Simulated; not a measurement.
# What r²SCAN and CCSD(T) cost for CH3Al2F

CH3Al2F (SMILES [F][Al]1[CH2][AlH]1) has 7 atoms, and is taken here as neutral and with spin multiplicity 1. A run at the CCSD(T)/def2-TZVP level (154 basis functions) needed 35 s, on 1 thread of an Arm Neoverse V1. Every run below took under a minute.

Neighbour distances include: Al–Al 2.49 Å, Al–F 1.67 Å, Al–C 2.01 to 2.11 Å, Al–H 1.62 Å. Single points, run with an electronic-structure code. Each one ran with 1 thread of an Arm Neoverse V1.
- r²SCAN-D4 (def2-SVP, 79 functions; no search from other starts): 2.2 s; energy −624.23166 hartree
- HF (STO-3G, 31 functions): 0.18 s; energy −615.07993 hartree

No cost ratio is given, since the runs differ in settings.

Another geometry was used too. Neighbour distances include: Al–Al 2.45 Å, Al–F 1.66 Å, Al–C 1.97 to 1.99 Å, Al–H 1.60 Å. Single point, computed with an electronic-structure code. Settings: def2-TZVP (154 functions). CCSD(T) (12 frozen orbitals) took 35 s on 1 thread of an Arm Neoverse V1. Result: energy −623.58401 hartree, correlation energy −0.61124 hartree.

The CCSD(T)/def2-TZVP run was launched with `dft run input.yaml --threads 1 --pin off --max-ram 2610MiB --events-out events.jsonl --progress --plain --runs-dir runs`.

Each time is the wall time of a single run on a shared host, where other jobs can slow it. The program was a development build of December 2026, and later builds may differ in speed. Unless noted, its times include a search for a lower state from other starts. The results hold for the settings shown, and need not be converged.
